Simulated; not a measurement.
AuSnO2: results and run times by method

The system is a crystal of composition AuSnO2. A relaxation of cell and atoms at the r²SCAN level (8 atoms, 7×7×2 k mesh) needed 3.1 min, on 1 thread of an Arm Neoverse V2. Every run below took under five minutes.

Starting cell: 8 atoms, space group P6_3/mmc, edges of 3.069, 3.069 and 13.141 Å, angles of 90°, 90° and 120°, 13.40 Å³ per atom. Relaxation of cell and atoms, computed with an electronic-structure code. Settings: plane waves to 500 eV with PAW; a 7×7×2 k mesh; no spin polarisation. r²SCAN took 3.1 min on 1 thread of an Arm Neoverse V2. Result: relaxed volume 17.60 Å³/atom, no gap.

Another cell: 8 atoms, space group P6_3/mmc, edges of 3.224, 3.224 and 13.229 Å, angles of 90°, 90° and 120°, 14.89 Å³ per atom. Single point with forces and stress, run with an electronic-structure code. Settings: plane waves to 420 eV with PAW; a 6×6×2 k mesh; no spin polarisation. PBE took 5.3 s on 1 thread of an Arm Neoverse V1. Result: no gap, pressure 10.0 GPa, largest force 0.070 eV/Å.

The r²SCAN run was launched with:
    dft run input.yaml --threads 1 --pin off --max-ram 2560MiB --backend cpu --events-out ev --progress --plain --runs-dir out

Times are wall-clock times, each measured once on a shared host, where other jobs can slow it. The times of the program are those of a development build of December 2026. Results belong to these settings; their convergence is not shown here.
